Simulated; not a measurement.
Si7HO16: results and run times by method

The system is a supercell of composition Si7HO16 with a charge of −2 per cell. A run at the HSE06 level (24 atoms, 1×1×1 shifted k mesh) needed 2.6 min, on 8 threads of an Intel Xeon at 2.5 GHz (Skylake/Cascade Lake), building on an earlier run. Every run below took under five minutes.

Cell: 24 atoms, edges of 8.726, 8.726 and 7.186 Å, angles of 65.7°, 65.7° and 48.6°, 15.27 Å³ per atom. Single points with forces, run with an electronic-structure code. Settings: a 1×1×1 shifted k mesh; spin-polarised; total moment held. Each one ran with 8 threads of an Intel Xeon at 2.5 GHz (Skylake/Cascade Lake).

Method  Basis                         Gap (eV)  Largest force (eV/Å)  Net moment (μB)  Wall time  Notes
PBE     PAW (an earlier set), 550 eV  0.12      0.018                 1.00             13 s
r²SCAN  PAW (an earlier set), 500 eV  0.15      0.588                 1.00             20 s
HSE06   PAW (an earlier set), 420 eV  0.54      0.967                 1.00             2.6 min    started from an earlier run; also populations, field gradients and analysis of states

No ratio to PBE is drawn for r²SCAN or HSE06, since the runs differ in settings. At one k point in this cell, the results of HSE06 may be off.

The HSE06 run was launched with:
    dft run input.yaml --threads 8 --pin off --max-ram 19783MiB --backend cpu --events-out ev --progress --plain --runs-dir out

Times are wall-clock times, each measured once on a shared host, where other jobs can slow it. The program was a development build of December 2026, and later builds may differ in speed. With spin, its times can include a search for a lower state. Gaps lie between the cell's highest filled and lowest empty level on the k mesh. The 1×1×1 mesh is coarse, and a denser one would cost more. Results belong to these settings; their convergence is not shown here.
